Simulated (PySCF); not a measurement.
# C7H9O2P at 2 levels of theory: results, times and hardware

C7H9O2P (SMILES C=CC1=C(C)P1(=O)C(C)=O) has 19 atoms, and is taken here as neutral and with spin multiplicity 1. An NMR calculation at the B3LYP/pcSseg-1 level (222 basis functions) took 45 s in PySCF, on 1 thread of an Arm Neoverse V1. Every run below took under a minute.

Neighbour distances include: P–O 1.50 Å, C–P 1.76 to 1.89 Å, C–O 1.20 Å, C–C 1.34 to 1.49 Å. NMR calculations, computed with PySCF 2.14.0 (with in-house routines). Settings: pcSseg-1 (222 functions); density fitting. Hardware for each run: 1 thread of an Arm Neoverse V1.

| Method | Mean C shielding (ppm) | Mean H shielding (ppm) | HOMO–LUMO gap (eV) | Wall time | Notes |
| --- | --- | --- | --- | --- | --- |
| B3LYP | 57.1 | 27.70 | 4.97 | 45 s |  |
| PBE0 | 61.9 | 27.34 | 5.56 | 46 s | continuum solvent, tetrahydrofuran |

No cost ratio is given, since the runs differ in settings.

Times are wall-clock times, each measured once on a host shared with other jobs, which makes it rough. Results belong to these settings; their convergence is not shown here.
